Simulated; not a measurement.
# The cost of calculations on CdB63N63

The system is a supercell of composition CdB63N63 with a charge of −1 per cell. A run at the HSE06 level (127 atoms, 1×1×1 shifted k mesh) took 58 s, on one NVIDIA H100 GPU and 4 threads of an AMD EPYC 7R13 (Zen 3), building on an earlier run. Every run below took under a minute.

Cell: 127 atoms, edges of 10.251 Å, angles of 60°, 6.00 Å³ per atom. Single points with forces, computed with an electronic-structure code. Settings: spin-polarised; total moment held. Each one ran with one NVIDIA H100 GPU and 4 threads of an AMD EPYC 7R13 (Zen 3).

| Method | Basis | k mesh | Gap (eV) | Largest force (eV/Å) | Net moment (μB) | Wall time | Notes |
| --- | --- | --- | --- | --- | --- | --- | --- |
| PBE | PAW (an earlier set), 420 eV | 2×2×2 shifted | 0.24 | 0.279 | 1.00 | 20 s | started from an earlier run; also populations, field gradients and analysis of states |
| r²SCAN | PAW (an earlier set), 500 eV | 1×1×1 shifted | 0.74 | 0.141 | 1.00 | 5.5 s |  |
| HSE06 | PAW (an earlier set), 420 eV | 1×1×1 shifted | 1.36 | 0.290 | 1.00 | 58 s | started from an earlier run; also populations, field gradients and analysis of states |

No ratio to PBE is drawn for r²SCAN or HSE06, since the runs differ in settings.

Each time is the wall time of a single run on a shared host, where other jobs can slow it. Other jobs may have used the GPU too. The program was a development build of December 2026, and later builds may differ in speed. With spin, its times can include a search for a lower state. Gaps lie between the cell's highest filled and lowest empty level on the k mesh. The 1×1×1 mesh is coarse, and a denser one would cost more. The results hold for the settings shown, and need not be converged.
